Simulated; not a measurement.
# What LDA and CCSD(T) cost for CH5O3Ta

CH5O3Ta (SMILES [CH3][Ta](=[O])([OH])[OH]) has 10 atoms, and is taken here as neutral and with spin multiplicity 1. A run at the CCSD(T)/def2-TZVPP level (250 basis functions) needed 6.1 min, on 4 threads of an Arm Neoverse V1. Every run below took under ten minutes.

Neighbour distances: Ta–O 1.72 to 1.91 Å, Ta–C 2.16 Å, O–H 0.96 Å, C–H 1.09 Å. Single points, computed with an electronic-structure code. Settings: core potential. Hardware for each run: 4 threads of an Arm Neoverse V1.

| Method | Basis | Energy (hartree) | Correlation energy (hartree) | HOMO–LUMO gap (eV) | Dipole (D) | Wall time | Notes |
| --- | --- | --- | --- | --- | --- | --- | --- |
| LDA | def2-TZVPP (250 functions) | −322.03772 | – | 5.28 | – | 1.6 s |  |
| revPBE-D4 | def2-TZVPP (250 functions) | −324.13428 | – | 5.39 | – | 2.5 s |  |
| B97M-V | def2-TZVPP (250 functions) | −324.06847 | – | 5.97 | – | 12 s |  |
| r²SCAN-D4 | def2-TZVPP (250 functions) | −324.03709 | – | 5.87 | 1.45 | 6.5 s | also forces |
| HSE06-D4 | def2-TZVPP (250 functions) | −323.81881 | – | 6.88 | – | 3.6 s |  |
| PBE0-D4 | def2-TZVPP (250 functions) | −323.83253 | – | 7.67 | – | 3.5 s |  |
| r²SCAN0-D4 | def2-TZVPP (250 functions) | −323.93314 | – | 8.00 | – | 6.5 s |  |
| PBE-QIDH | def2-TZVPP (250 functions) | −323.70366 | – | – | – | 6.5 s | 4 frozen orbitals |
| MP2 | def2-QZVPP (459 functions) | −323.52132 | −1.44049 | – | – | 22 s | 4 frozen orbitals |
| RPA@PBE | def2-TZVPP (250 functions) | −323.95583 | −1.97069 | – | – | 7.5 s | 4 frozen orbitals |
| CCSD(T) | def2-TZVPP (250 functions) | −323.43317 | −1.36552 | – | – | 6.1 min | 4 frozen orbitals |

With matching settings and hardware, PBE-QIDH/def2-TZVPP took about 4.0 times as long as LDA/def2-TZVPP, RPA@PBE/def2-TZVPP about 4.7 times and CCSD(T)/def2-TZVPP about 230 times. No ratio to LDA/def2-TZVPP is drawn for r²SCAN-D4/def2-TZVPP or MP2/def2-QZVPP, since the runs differ in settings.

The CCSD(T)/def2-TZVPP run was launched with `dft run in.yaml --threads 4 --pin off --events-out ev --progress --plain --max-ram 10444MiB`.

Times are wall-clock times, each measured once on a shared host, where other jobs can slow it. The times of the program are those of a development build of December 2026. Unless noted, its times include a search for a lower state from other starts. Results belong to these settings; their convergence is not shown here.
